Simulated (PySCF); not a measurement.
# Timings for C5H11BO3: M06-2X and ωB97X

C5H11BO3 (SMILES CCCC[B-](O)=[OH+].[C-]#[O+]) has 20 atoms, and is taken here as neutral and with spin multiplicity 1. A run at the ωB97X-D3(BJ)/ma-def2-SVP level (217 basis functions) needed 25 s in PySCF, on 1 thread of an Intel Xeon 6975P-C (Granite Rapids). Every run below took under a minute.

Neighbour distances include: C–O 1.13 Å, B–O 1.37 Å, C–C 1.52 Å, B–C 1.57 Å. No bond of normal length joins C4H11BO2 and CO, which come within 2.98 Å. Single points, run with PySCF 2.14.0 (with in-house routines). Settings: density fitting. Each run used 1 thread of an Intel Xeon 6975P-C (Granite Rapids).
- M06-2X (def2-SVP, 181 functions): 28 s; energy −447.25087 hartree, HOMO–LUMO gap 10.53 eV, dipole 2.55 D
- ωB97X-D3(BJ) (ma-def2-SVP, 217 functions): 25 s; energy −447.63682 hartree, HOMO–LUMO gap 11.89 eV, dipole 2.40 D

No ratio is drawn from the two times, since the runs differ in settings.

Each time is the wall time of a single run on a shared host, where other jobs can slow it. Results belong to these settings; their convergence is not shown here.
